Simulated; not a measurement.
# C4H2Li: results and run times by method

C4H2Li (SMILES [Li][C]=CC#C) has 7 atoms, and is taken here as neutral and with spin multiplicity 2. A run at the CCSD(T)/def2-SVP level (75 basis functions) needed 9.3 s, on 1 thread of an Arm Neoverse V1. Every run below took under a minute.

Neighbour distances: C–C 1.23 to 1.43 Å, Li–C 1.87 Å, C–H 1.08 to 1.12 Å. Single points, computed with an electronic-structure code. Settings: unrestricted. Each run used 1 thread of an Arm Neoverse V1.

| Method | Basis | Energy (hartree) | Correlation energy (hartree) | Wall time | Notes |
| --- | --- | --- | --- | --- | --- |
| MP2 | def2-TZVPP (171 functions) | −160.59068 | −0.59211 | 18 s | 4 frozen orbitals |
| CCSD(T) | def2-SVP (75 functions) | −160.35540 | −0.53280 | 9.3 s | 4 frozen orbitals |

No ratio is drawn from the two times, since the runs differ in settings. ⟨S²⟩ of the unrestricted determinant reaches 1.25, against 0.75 for a pure spin state. The T1 diagnostic reaches 0.051, so coupled cluster is less dependable here than usual.

Another geometry was used too. Neighbour distances: C–C 1.20 to 1.42 Å, Li–C 1.84 Å, C–H 1.05 to 1.10 Å. Single point, run with an electronic-structure code. Settings: def2-SVP (75 functions); unrestricted; no search from other starts. r²SCAN-D4 took 4.2 s on 1 thread of an Arm Neoverse V1. Result: energy −160.75804 hartree.

The CCSD(T)/def2-SVP run was launched with `dft run input.yaml --threads 1 --pin off --max-ram 2610MiB --events-out events.jsonl --progress --plain --runs-dir runs`.

Each time is the wall time of a single run on a shared host, where other jobs can slow it. The program was a development build of December 2026, and later builds may differ in speed. Unless noted, its times include a search for a lower state from other starts. The results hold for the settings shown, and need not be converged.
